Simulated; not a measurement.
# What r²SCAN and CCSD(T) cost for CH2ClFSn

CH2ClFSn has 6 atoms, and is taken here as neutral and with spin multiplicity 1. A run at the CCSD(T)/def2-TZVP level (161 basis functions) needed 47 s, on 2 threads of an Intel Xeon Platinum 8259CL (Cascade Lake). Every run below took under a minute.

Neighbour distances include: Sn–Cl 2.83 Å, Sn–F 1.99 Å, Sn–C 2.26 Å, C–Cl 1.85 Å. Single points, computed with an electronic-structure code. Settings: core potential. Each run used 2 threads of an Intel Xeon Platinum 8259CL (Cascade Lake).
- PBE0 (def2-TZVPD, 197 functions; also forces): 6.6 s; energy −813.47486 hartree, HOMO–LUMO gap 4.83 eV, dipole 3.16 D
- CCSD(T) (def2-TZVP, 161 functions; 11 frozen orbitals): 47 s; energy −812.38386 hartree, correlation energy −0.96481 hartree

No ratio is drawn from the two times, since the runs differ in settings.

Another geometry was used too. Neighbour distances include: Sn–Cl 2.63 Å, Sn–F 2.06 Å, Sn–C 2.30 Å, C–Cl 1.81 Å. Single point, run with an electronic-structure code. Settings: def2-SVP (82 functions); no search from other starts; core potential. r²SCAN-D4 took 1.5 s on 2 threads of an Intel Xeon Platinum 8259CL (Cascade Lake). Result: energy −813.39877 hartree, HOMO–LUMO gap 3.95 eV.

The CCSD(T)/def2-TZVP run was launched with `dft run input.yaml --threads 2 --pin off --max-ram 4350MiB --events-out events.jsonl --progress --plain --runs-dir runs`.

Each time is the wall time of a single run on a host shared with other jobs, which makes it rough. The times of the program are those of a development build of December 2026. Unless noted, its times include a search for a lower state from other starts. Results belong to these settings; their convergence is not shown here.
